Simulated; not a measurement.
# The cost of calculations on C4H4Cl2F2

C4H4Cl2F2 (SMILES FC=C(F)CC(Cl)Cl) has 12 atoms, and is taken here as neutral and with spin multiplicity 1. A run at the r²SCAN-D4/def2-SVP level (140 basis functions) took 1.4 s, on 4 threads of an Arm Neoverse V2. Every run below took under ten seconds.

Neighbour distances: C–Cl 1.78 Å, C–F 1.33 to 1.35 Å, C–C 1.32 to 1.53 Å, C–H 1.08 to 1.09 Å. Single points, run with an electronic-structure code. Each one ran with 4 threads of an Arm Neoverse V2.
- r²SCAN-D4 (def2-SVP, 140 functions; no search from other starts): 1.4 s; energy −1274.08888 hartree
- HF (STO-3G, 52 functions): 0.18 s; energy −1257.13942 hartree

No cost ratio is given, since the runs differ in settings.

The r²SCAN-D4/def2-SVP run was launched with `dft run input.yaml --threads 4 --pin off --max-ram 7830MiB --events-out events.jsonl --progress --plain --runs-dir runs`.

Each time is the wall time of a single run on a shared host, where other jobs can slow it. The program was a development build of December 2026, and later builds may differ in speed. Unless noted, its times include a search for a lower state from other starts. Results belong to these settings; their convergence is not shown here.
